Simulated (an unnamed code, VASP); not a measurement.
Timings for CdPbS2: PBE, HSE06 and more

The system is a crystal of composition CdPbS2. A relaxation of cell and atoms at the HSE06 level (4 atoms, 4×4×4 k mesh) took 68 s in the unnamed code, on one NVIDIA H100 GPU and 2 threads of an AMD EPYC 7R13 (Zen 3).

Starting cell: 4 atoms, space group P4/mmm, edges of 4.092, 4.092 and 5.794 Å, angles of 90°, 24.25 Å³ per atom. Relaxations of cell and atoms, run with the unnamed code. Settings: no spin polarisation.

Method  Basis        k mesh   Relaxed volume (Å³/atom)  Gap (eV)  Wall time  Hardware                                            Notes
PBE     PAW, 420 eV  7×7×5    24.05                     none      8.7 s      2 threads, Arm Neoverse V2
r²SCAN  PAW, 500 eV  12×12×8  23.54                     none      3.2 min    1 thread, virtual AMD Turin (Zen 5)
HSE06   PAW, 420 eV  4×4×4    23.55                     none      68 s       1 × NVIDIA H100 + 2 threads, AMD EPYC 7R13 (Zen 3)  also fields on a grid
PBE0    PAW, 420 eV  4×4×4    23.53                     none      84 s       1 × NVIDIA H100 + 2 threads, AMD EPYC 7R13 (Zen 3)

No ratio to PBE is drawn for r²SCAN, HSE06 or PBE0, since the runs differ in hardware and settings.

The cell is the same as at the start above. Single points with forces and stress, computed with VASP 6.6.1. Settings: a 4×4×3 k mesh; no spin polarisation.

Method  Basis                      Gap (eV)  Pressure (GPa)  Hardware
LDA     PAW (Cd, Pb_d, S), 520 eV  none      −5.6            1 MPI rank, Intel Xeon 6975P-C (Granite Rapids)
r²SCAN  PAW (Cd, Pb_d, S), 520 eV  none      −1.9            1 MPI rank, Intel Xeon 6975P-C (Granite Rapids)
HSE06   PAW (Cd, Pb_d, S), 400 eV  none      −2.4            1 MPI rank, Intel Xeon Platinum 8375C (Ice Lake)

r²SCAN and HSE06 include a first step with PBE.

Each step of the HSE06 (VASP) run was launched with:
    mpirun -np 1 vasp_std > vasp.out

Times are wall-clock times, each measured once on a host shared with other jobs, which makes it rough. Other jobs may have used the GPU too. The times of the unnamed code are those of a development build of December 2026. Results belong to these settings; their convergence is not shown here.
